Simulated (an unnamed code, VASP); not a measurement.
# How long does r²SCAN take for Cd4Te3Se?

The system is a crystal of composition Cd4Te3Se. A relaxation of cell and atoms at the r²SCAN+rVV10 level (8 atoms, 6×6×2 k mesh) finished in 87 min in VASP, with 1 MPI rank on an Intel Xeon.

Starting cell: 8 atoms, space group P4/mmm, edges of 3.605, 3.605 and 14.915 Å, angles of 90°, 24.23 Å³ per atom. Relaxation of cell and atoms, run with VASP 6.6.1. Settings: plane waves to 550 eV with PAW (Cd, Se, Te); a 6×6×2 k mesh; no spin polarisation. r²SCAN+rVV10 took 87 min with 1 MPI rank on an Intel Xeon. Result: relaxed volume 25.22 Å³/atom, no gap.

The time of r²SCAN+rVV10 includes a first relaxation with PBE, which took 13 min.

Starting cell: 8 atoms, space group P4/mmm, edges of 4.065, 4.065 and 16.290 Å, angles of 90°, 33.64 Å³ per atom. Relaxation of cell and atoms, computed with the unnamed code. Settings: plane waves to 420 eV with PAW; a 6×6×2 k mesh; no spin polarisation; PBEsol. Result: relaxed volume 24.23 Å³/atom, no gap.

Each step of the r²SCAN+rVV10 run was launched with `mpirun -np 1 vasp_std > vasp.out`.

Each time is the wall time of a single run on a host shared with other jobs, which makes it rough. The unnamed code was a development build of December 2026. The results hold for the settings shown, and need not be converged.
